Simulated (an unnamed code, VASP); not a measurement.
What PBE and HSE06 cost for NiSi24O48

The system is a supercell of composition NiSi24O48 with a charge of +1 per cell. A run at the HSE06 level (73 atoms, 1×1×1 k mesh) needed 1.7 min in the unnamed code, on 8 threads of an Intel Xeon 6975P-C (Granite Rapids).

Cell: 73 atoms, edges of 10.042, 10.042 and 11.019 Å, angles of 90°, 90° and 120°, 13.18 Å³ per atom. Single points with forces, run with the unnamed code. Settings: spin-polarised; total moment held. Each one ran with 8 threads of an Intel Xeon 6975P-C (Granite Rapids).

Method  Basis                         k mesh         Gap (eV)  Largest force (eV/Å)  Net moment (μB)  Wall time
PBE     PAW (an earlier set), 420 eV  1×1×1 shifted  0.69      0.020                 1.00             15 s
r²SCAN  PAW (an earlier set), 500 eV  1×1×1          1.64      0.368                 1.00             18 s
HSE06   PAW (an earlier set), 420 eV  1×1×1          4.25      0.497                 1.00             1.7 min

No ratio to PBE is drawn for r²SCAN or HSE06, since the runs differ in settings.

Cell: 73 atoms, edges of 10.042, 10.042 and 11.019 Å, angles of 90°, 90° and 120°, 13.18 Å³ per atom. Its atoms' positions may differ from those above. Single points with forces, stress and populations, run with VASP 6.6.1. Settings: a 1×1×1 k mesh; spin-polarised; total moment held.

Method  Basis                    Largest force (eV/Å)  Net moment (μB)  Notes
PBE     PAW (Ni, O, Si), 520 eV  0.021                 1.00
r²SCAN  PAW (Ni, O, Si), 580 eV  0.371                 1.00             also fields on a grid

The HSE06 run was launched with:
    dft run input.yaml --threads 8 --pin off --max-ram 19783MiB --backend cpu --events-out ev --progress --plain --runs-dir out

Each time is the wall time of a single run on a shared host, where other jobs can slow it. The times of the unnamed code are those of a development build of December 2026. With spin, its times can include a search for a lower state. Gaps lie between the cell's highest filled and lowest empty level on the k mesh. The 1×1×1 mesh is coarse, and a denser one would cost more. Some runs may not have reached the lowest state. The results hold for the settings shown, and need not be converged.
